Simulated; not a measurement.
# CHAlClNO at 2 levels of theory: results, times and hardware

CHAlClNO has 6 atoms, and is taken here with a charge of +1 and with spin multiplicity 2. A run at the B2GP-PLYP/x2c-TZVPPall level (191 basis functions) finished in 25 s, on 2 threads of an Intel Xeon 6975P-C (Granite Rapids).

Neighbour distances include: Al–Cl 2.06 Å, Al–O 1.73 Å, Al–C 1.87 Å, C–O 1.42 Å. Single point with forces, computed with an electronic-structure code. Settings: x2c-TZVPPall (191 functions); unrestricted. revPBE0 took 6.5 s on 2 threads of an Intel Xeon 6975P-C (Granite Rapids). Result: energy −872.85617 hartree.

Another geometry was used too. Neighbour distances include: Al–Cl 2.01 Å, Al–O 1.74 Å, Al–C 1.85 Å, C–O 1.32 Å. The geometry need not be a minimum. Single point with forces, run with an electronic-structure code. Settings: x2c-TZVPPall (191 functions); unrestricted. B2GP-PLYP (13 frozen orbitals) took 25 s on 2 threads of an Intel Xeon 6975P-C (Granite Rapids). Result: energy −872.52450 hartree.

The B2GP-PLYP run was launched with `dft run in.yaml --threads 2 --pin off --events-out ev --progress --plain --max-ram 4352MiB`.

Each time is the wall time of a single run on a host shared with other jobs, which makes it rough. The program was a development build of December 2026, and later builds may differ in speed. Unless noted, its times include a search for a lower state from other starts. The results hold for the settings shown, and need not be converged.
